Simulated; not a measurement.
# Timings for AlBN2H4: PBE, CCSD(T) and more

AlBN2H4 has 8 atoms, and is taken here with a charge of +1 and with spin multiplicity 2. A run at the CCSD(T)/def2-TZVPP level (191 basis functions) took 51 s, on 2 threads of an Arm Neoverse V2. Every run below took under five minutes.

Neighbour distances include: Al–N 1.78 Å, Al–B 2.21 Å, B–N 1.44 Å, Al–H 1.57 Å. Single points, run with an electronic-structure code. Settings: unrestricted. Each one ran with 2 threads of an Arm Neoverse V2.

| Method | Basis | Energy (hartree) | Correlation energy (hartree) | Wall time | Notes |
| --- | --- | --- | --- | --- | --- |
| PBE-D4 | def2-TZVPP (191 functions) | −378.72840 | – | 8.5 s |  |
| r²SCAN-D4 | def2-TZVPP (191 functions) | −378.93802 | – | 16 s |  |
| B3LYP-D4 | def2-TZVPP (191 functions) | −379.07590 | – | 9.5 s |  |
| PBE0-D4 | def2-TZVPP (191 functions) | −378.76288 | – | 9.0 s |  |
| ωB97M-V | def2-TZVPP (191 functions) | −378.96743 | – | 29 s |  |
| B2PLYP | def2-TZVPP (191 functions) | −378.81140 | – | 18 s | 8 frozen orbitals |
| MP2 | def2-QZVPP (361 functions) | −378.30615 | −0.56822 | 60 s | 8 frozen orbitals |
| CCSD(T) | def2-TZVPP (191 functions) | −378.31648 | −0.59226 | 51 s | 8 frozen orbitals |

No ratio to PBE-D4/def2-TZVPP is drawn for the higher levels, because of different settings or searches for a lower state.

The CCSD(T)/def2-TZVPP run was launched with `dft run in.yaml --threads 2 --pin off --events-out ev --progress --plain --max-ram 4352MiB`.

Times are wall-clock times, each measured once on a shared host, where other jobs can slow it. The times of the program are those of a development build of December 2026. Unless noted, its times include a search for a lower state from other starts. Results belong to these settings; their convergence is not shown here.
